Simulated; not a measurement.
# The cost of calculations on NiF3

The system is a crystal of composition NiF3. A run at the HSE06 level (4 atoms, 6×6×6 k mesh) took 63 s, on 2 threads of an Arm Neoverse V2, building on an earlier run.

Cell: 4 atoms, space group Pm-3m, edges of 3.836 Å, angles of 90°, 14.11 Å³ per atom. Single points with forces, stress and populations, run with an electronic-structure code. Settings: plane waves to 420 eV with PAW. Hardware for each run: 2 threads of an Arm Neoverse V2.

| Method | k mesh | Gap (eV) | Pressure (GPa) | Net moment (μB) | Wall time | Notes |
| --- | --- | --- | --- | --- | --- | --- |
| PBE+U | 8×8×8 | none | −6.9 | – | 2.9 s | U = 6.2 eV on Ni; no spin polarisation |
| HSE06 | 6×6×6 | none | −8.5 | 1.00 | 63 s | spin-polarised; started from an earlier run; also fields on a grid |

No ratio is drawn from the two times, since the runs differ in settings.

Starting cell: 4 atoms, space group Pm-3m, edges of 4.008 Å, angles of 90°, 16.10 Å³ per atom. Relaxation of cell and atoms, run with an electronic-structure code. Further output: populations. Settings: plane waves to 500 eV with PAW; a 6×6×6 k mesh; spin-polarised. r²SCAN took 17 s on 2 threads of an Intel Xeon 6975P-C (Granite Rapids). Result: relaxed volume 12.63 Å³/atom, no gap, net moment 1.01 μB.

The HSE06 run was launched with `dft run input.yaml --threads 2 --pin off --max-ram 2662MiB --backend cpu --events-out ev --progress --plain --runs-dir out`.

Times are wall-clock times, each measured once on a host shared with other jobs, which makes it rough. The times of the program are those of a development build of December 2026. With spin, its times can include a search for a lower state. Some runs may not have reached the lowest state. The results hold for the settings shown, and need not be converged.
